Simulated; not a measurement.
# C2H2BFO2: results and run times by method

C2H2BFO2 has 8 atoms, and is taken here with a charge of +1 and with spin multiplicity 2. A run at the RPA@HF/def2-mTZVP level (130 basis functions) took 1.6 s, on 2 threads of an Arm Neoverse V2. Every run below took under ten seconds.

Neighbour distances include: B–F 1.31 Å, C–O 1.38 Å, B–O 1.37 Å, C–C 1.33 Å. Single points, run with an electronic-structure code. Each run used 2 threads of an Arm Neoverse V2.

| Method | Basis | Energy (hartree) | Correlation energy (hartree) | Wall time | Notes |
| --- | --- | --- | --- | --- | --- |
| ωB97X-V | cc-pVDZ (94 functions) | −352.23881 | – | 9.5 s | unrestricted; also forces |
| RPA@HF | def2-mTZVP (130 functions) | −351.64326 | −0.95289 | 1.6 s | 6 frozen orbitals; restricted open-shell; density fitting |

No ratio is drawn from the two times, since the runs differ in settings.

The RPA@HF/def2-mTZVP run was launched with `dft run in.yaml --threads 2 --pin off --events-out ev --progress --plain --max-ram 4352MiB`.

Times are wall-clock times, each measured once on a host shared with other jobs, which makes it rough. The program was a development build of December 2026, and later builds may differ in speed. Unless noted, its times include a search for a lower state from other starts. Results belong to these settings; their convergence is not shown here.
